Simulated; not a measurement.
# The cost of calculations on MgGa15N15

The system is a supercell of composition MgGa15N15 with a charge of +2 per cell. A run at the HSE06 level (31 atoms, 1×1×1 shifted k mesh) finished in 22 s, on one NVIDIA H100 GPU and 2 threads of an AMD EPYC 7R13 (Zen 3), building on an earlier run. Every run below took under a minute.

Cell: 31 atoms, edges of 6.437, 6.437 and 10.487 Å, angles of 90°, 90° and 120°, 12.14 Å³ per atom. Single points with forces, computed with an electronic-structure code. Settings: a 1×1×1 shifted k mesh; no spin polarisation. Hardware for each run: one NVIDIA H100 GPU and 2 threads of an AMD EPYC 7R13 (Zen 3).

| Method | Basis | Gap (eV) | Largest force (eV/Å) | Wall time | Notes |
| --- | --- | --- | --- | --- | --- |
| PBE | PAW (an earlier set), 550 eV | 1.79 | 0.012 | 9.7 s |  |
| r²SCAN | PAW (an earlier set), 500 eV | 2.03 | 0.210 | 9.2 s |  |
| HSE06 | PAW (an earlier set), 420 eV | 2.80 | 0.305 | 22 s | started from an earlier run; also populations and analysis of states |

No ratio to PBE is drawn for r²SCAN or HSE06, since the runs differ in settings. At one k point in this cell, the results of HSE06 may be off.

Each time is the wall time of a single run on a shared host, where other jobs can slow it. Other jobs may have used the GPU too. The program was a development build of December 2026, and later builds may differ in speed. Gaps lie between the cell's highest filled and lowest empty level on the k mesh. The 1×1×1 mesh is coarse, and a denser one would cost more. Results belong to these settings; their convergence is not shown here.
